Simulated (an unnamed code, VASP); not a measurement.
# How long does r²SCAN take for Cs2PdBr6?

The system is a crystal of composition Cs2PdBr6. A relaxation of cell and atoms at the r²SCAN+rVV10 level (9 atoms, 6×6×4 k mesh) needed 2.6 min in the unnamed code, on 4 threads of an Arm Neoverse V1.

Starting cell: 9 atoms, space group P-31m, edges of 8.002, 8.002 and 6.457 Å, angles of 90°, 90° and 120°, 39.79 Å³ per atom. Relaxation of cell and atoms, run with the unnamed code. Settings: plane waves to 500 eV with PAW; a 6×6×4 k mesh; no spin polarisation. r²SCAN+rVV10 took 2.6 min on 4 threads of an Arm Neoverse V1. Result: relaxed volume 40.03 Å³/atom, gap 1.16 eV.

The cell is the same as at the start above. Single point with forces and stress, computed with VASP 6.6.1. Settings: plane waves to 500 eV with PAW (Br, Cs_sv, Pd); a 6×6×4 k mesh; no spin polarisation; PBEsol. Result: gap 0.96 eV, pressure 0.0 GPa, largest force 0.006 eV/Å.

The r²SCAN+rVV10 run was launched with `dft run input.yaml --threads 4 --pin off --max-ram 4608MiB --backend cpu --events-out ev --progress --plain --runs-dir out`.

Times are wall-clock times, each measured once on a host shared with other jobs, which makes it rough. The unnamed code was a development build of December 2026, and later builds may differ in speed. Gaps are read on the k mesh, which can miss the band edges. Results belong to these settings; their convergence is not shown here.
